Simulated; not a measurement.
# Timings for C2H7AlBF: HF and r²SCAN

C2H7AlBF has 12 atoms, and is taken here as neutral and with spin multiplicity 1. A run at the r²SCAN-D4/def2-SVP level (109 basis functions) took 1.7 s, on 2 threads of an Intel Xeon Platinum 8259CL (Cascade Lake). Every run below took under ten seconds.

Neighbour distances include: Al–F 1.91 Å, Al–C 2.00 to 2.02 Å, Al–B 2.43 Å, C–F 1.51 Å. Single points, computed with an electronic-structure code. Each one ran with 2 threads of an Intel Xeon Platinum 8259CL (Cascade Lake).
- r²SCAN-D4 (def2-SVP, 109 functions; no search from other starts): 1.7 s; energy −447.12883 hartree, HOMO–LUMO gap 4.57 eV
- HF (STO-3G, 36 functions): 0.26 s; energy −440.29780 hartree

No cost ratio is given, since the runs differ in settings.

The r²SCAN-D4/def2-SVP run was launched with `dft run input.yaml --threads 2 --pin off --max-ram 5220MiB --events-out events.jsonl --progress --plain --runs-dir runs`.

Each time is the wall time of a single run on a host shared with other jobs, which makes it rough. The times of the program are those of a development build of December 2026. Unless noted, its times include a search for a lower state from other starts. The results hold for the settings shown, and need not be converged.
